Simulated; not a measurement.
# Ti6O: results and run times by method

The system is a crystal of composition Ti6O. A relaxation of cell and atoms at the r²SCAN level (7 atoms, 12×12×8 k mesh) finished in 9.5 min, on 2 threads of an Intel Xeon at 2.5 GHz (Skylake/Cascade Lake). Every run below took under ten minutes.

Starting cell: 7 atoms, space group P-31m, edges of 5.130, 5.130 and 4.740 Å, angles of 90°, 90° and 120°, 15.43 Å³ per atom. Relaxations of cell and atoms, computed with an electronic-structure code. Settings: a 12×12×8 k mesh; no spin polarisation. Each run used 2 threads of an Intel Xeon at 2.5 GHz (Skylake/Cascade Lake).
- PBE (plane waves to 420 eV with PAW): 4.6 min; relaxed volume 15.37 Å³/atom, no gap
- PBEsol (plane waves to 420 eV with PAW): 5.3 min; relaxed volume 14.81 Å³/atom, no gap
- r²SCAN (plane waves to 500 eV with PAW): 9.5 min; relaxed volume 15.23 Å³/atom, no gap

No ratio to PBE is drawn for r²SCAN, since the runs differ in settings.

The r²SCAN run was launched with `dft run input.yaml --threads 2 --pin off --max-ram 5120MiB --backend cpu --events-out ev --progress --plain --runs-dir out`.

Each time is the wall time of a single run on a host shared with other jobs, which makes it rough. The program was a development build of December 2026, and later builds may differ in speed. The results hold for the settings shown, and need not be converged.
